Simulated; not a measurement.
# How long does PBE0 take for CH7InN2O?

CH7InN2O (SMILES C[NH][In]([NH2])[OH]) has 12 atoms, and is taken here as neutral and with spin multiplicity 3, which need not be its ground state. A run at the PBE0/def2-SVPD level (171 basis functions) finished in 16 s, on 2 threads of an AMD EPYC 7R43 (Zen 3). Every run below took under a minute.

Neighbour distances include: In–O 2.00 Å, In–N 2.01 to 2.04 Å, C–N 1.44 Å, O–H 0.96 Å. Single point, computed with an electronic-structure code. Settings: def2-SVPD (171 functions); unrestricted; core potential. PBE0 took 16 s on 2 threads of an AMD EPYC 7R43 (Zen 3). Result: energy −416.64414 hartree.

Another geometry was used too. Neighbour distances include: In–O 1.96 Å, In–N 2.08 to 2.09 Å, C–N 1.45 Å, O–H 0.96 Å. Single point, run with an electronic-structure code. Settings: def2-SVP (117 functions); unrestricted; no search from other starts; core potential. r²SCAN-D4 took 9.0 s on 2 threads of an AMD EPYC 7R43 (Zen 3). Result: energy −416.81728 hartree.

The PBE0/def2-SVPD run was launched with `dft run input.yaml --threads 2 --pin off --max-ram 5220MiB --events-out events.jsonl --progress --plain --runs-dir runs`.

Times are wall-clock times, each measured once on a shared host, where other jobs can slow it. The times of the program are those of a development build of December 2026. Unless noted, its times include a search for a lower state from other starts. The results hold for the settings shown, and need not be converged.
